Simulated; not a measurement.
# CH5BFGe at 2 levels of theory: results, times and hardware

CH5BFGe (SMILES [BH3-][Ge+]([CH2])[F]) has 9 atoms, and is taken here as neutral and with spin multiplicity 2. A run at the r²SCAN-D4/def2-SVP level (99 basis functions) took 1.6 s, on 2 threads of an Intel Xeon 6975P-C (Granite Rapids). Every run below took under ten seconds.

Neighbour distances include: Ge–F 1.82 Å, Ge–C 1.99 Å, B–Ge 2.20 Å, C–H 1.08 Å. Single points, run with an electronic-structure code. Settings: unrestricted. Hardware for each run: 2 threads of an Intel Xeon 6975P-C (Granite Rapids).
- r²SCAN-D4 (def2-SVP, 99 functions; no search from other starts): 1.6 s; energy −2242.26001 hartree
- HF (STO-3G, 38 functions): 0.20 s; energy −2214.38343 hartree

No ratio is drawn from the two times, since the runs differ in settings.

The r²SCAN-D4/def2-SVP run was launched with `dft run input.yaml --threads 2 --pin off --max-ram 4350MiB --events-out events.jsonl --progress --plain --runs-dir runs`.

Each time is the wall time of a single run on a host shared with other jobs, which makes it rough. The program was a development build of December 2026, and later builds may differ in speed. Unless noted, its times include a search for a lower state from other starts. Results belong to these settings; their convergence is not shown here.
